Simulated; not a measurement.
# How long does LC-ωPBE take for Ga2H3F?

Ga2H3F (SMILES [F][GaH][GaH2]) has 6 atoms, and is taken here as neutral and with spin multiplicity 3, which need not be its ground state. A run at the LC-ωPBE/6-31G* level (84 basis functions) finished in 4.5 s, on 2 threads of an Arm Neoverse V1. Every run below took under ten seconds.

Neighbour distances: Ga–Ga 2.47 Å, Ga–F 1.77 Å, Ga–H 1.57 Å. Single points with forces, run with an electronic-structure code. Settings: unrestricted. Each one ran with 2 threads of an Arm Neoverse V1.
- LC-ωPBE (6-31G*, 84 functions): 4.5 s; energy −3950.12881 hartree, dipole 2.78 D
- revPBE0 (6-31G, 69 functions): 5.0 s; energy −3950.22271 hartree, dipole 2.92 D

No ratio is drawn from the two times, since the runs differ in settings.

The LC-ωPBE/6-31G* run was launched with `dft run in.yaml --threads 2 --pin off --events-out ev --progress --plain --max-ram 4352MiB`.

Each time is the wall time of a single run on a shared host, where other jobs can slow it. The program was a development build of December 2026, and later builds may differ in speed. Unless noted, its times include a search for a lower state from other starts. Results belong to these settings; their convergence is not shown here.
